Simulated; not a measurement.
# SnBr: results and run times by method

The system is a crystal of composition SnBr. A run at the r²SCAN level (2 atoms, 10×14×14 k mesh) needed 38 s, on 1 thread of an Intel Xeon Platinum 8488C (Sapphire Rapids). Every run below took under five minutes.

Cell: 2 atoms, space group Amm2, edges of 4.924, 3.845 and 3.845 Å, angles of 54.5°, 90° and 90°, 29.64 Å³ per atom. Single points with forces and stress, run with an electronic-structure code. Settings: a 10×14×14 k mesh; no spin polarisation. Each run used 1 thread of an Intel Xeon Platinum 8488C (Sapphire Rapids).
- PBE (plane waves to 420 eV with PAW; also bands on a path, DOS, Bader charges, populations and fields on a grid): 67 s; no gap, pressure 0.0 GPa, largest force 0.002 eV/Å
- r²SCAN (plane waves to 500 eV with PAW): 38 s; no gap, pressure −0.7 GPa, largest force 0.104 eV/Å

No cost ratio is given, since the runs differ in settings.

The r²SCAN run was launched with `dft run input.yaml --threads 1 --pin off --max-ram 2560MiB --backend cpu --events-out ev --progress --plain --runs-dir out`.

Each time is the wall time of a single run on a shared host, where other jobs can slow it. The times of the program are those of a development build of December 2026. Results belong to these settings; their convergence is not shown here.
